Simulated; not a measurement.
# How long does r²SCAN take for CH3AlFGe?

CH3AlFGe has 7 atoms, and is taken here with a charge of −1 and with spin multiplicity 1. A run at the r²SCAN-D4/def2-SVPD level (129 basis functions) took 2.4 s, on 2 threads of an AMD EPYC 7R43 (Zen 3). Every run below took under ten seconds.

Neighbour distances include: Ge–F 2.03 Å, Ge–C 1.87 Å, Al–C 1.89 Å, Al–H 1.61 Å. Single points, run with an electronic-structure code. Each run used 2 threads of an AMD EPYC 7R43 (Zen 3).
- r²SCAN-D4 (def2-SVPD, 129 functions; no search from other starts): 2.4 s; energy −2458.69021 hartree
- HF (STO-3G, 40 functions): 0.28 s; energy −2427.68538 hartree

No ratio is drawn from the two times, since the runs differ in settings.

The r²SCAN-D4/def2-SVPD run was launched with `dft run input.yaml --threads 2 --pin off --max-ram 4350MiB --events-out events.jsonl --progress --plain --runs-dir runs`.

Times are wall-clock times, each measured once on a shared host, where other jobs can slow it. The program was a development build of December 2026, and later builds may differ in speed. Unless noted, its times include a search for a lower state from other starts. The results hold for the settings shown, and need not be converged.
